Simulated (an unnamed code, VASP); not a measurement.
# Timings for MgCd: LDA, PBE0 and more

The system is a crystal of composition MgCd.

Cell: 2 atoms, space group Fm-3m, edges of 4.197 Å, angles of 60°, 26.14 Å³ per atom. Single points with forces and stress, computed with the unnamed code. Settings: an 8×8×8 k mesh; no spin polarisation.

| Method | Basis | Gap (eV) | Pressure (GPa) | Wall time | Hardware | Notes |
| --- | --- | --- | --- | --- | --- | --- |
| LDA | all-electron LAPW | none | −3.3 | 4.1 s | 1 thread, Arm Neoverse V2 |  |
| RPBE | all-electron LAPW | none | 1.1 | 4.4 s | 1 thread, Arm Neoverse V2 |  |
| r²SCAN-D4 | PAW, 500 eV | none | −1.7 | 2.7 s | 2 threads, Arm Neoverse V2 | also fields on a grid |

No ratio to LDA is drawn for r²SCAN-D4, since the runs differ in hardware and settings.

The starting cell is the same as above. Relaxation of cell and atoms, run with VASP 6.6.1. Settings: plane waves to 600 eV with PAW (Cd, Mg); a 4×4×4 k mesh; no spin polarisation; PBE0 (PRECFOCK = Fast). Result: relaxed volume 25.85 Å³/atom, no gap.

The starting cell is the same as at the start above. Relaxation of cell and atoms, run with the unnamed code. Further output: fields on a grid. Settings: plane waves to 500 eV with PAW; a 12×12×12 k mesh; no spin polarisation. r²SCAN took 40 s on 1 thread of an Arm Neoverse V1. Result: relaxed volume 24.96 Å³/atom, no gap.

Each step of the PBE0 run was launched with `mpirun -np 1 vasp_std > vasp.out`.

Times are wall-clock times, each measured once on a shared host, where other jobs can slow it. The times of the unnamed code are those of a development build of December 2026. The 4×4×4 mesh is coarse, and a denser one would cost more. The results hold for the settings shown, and need not be converged.
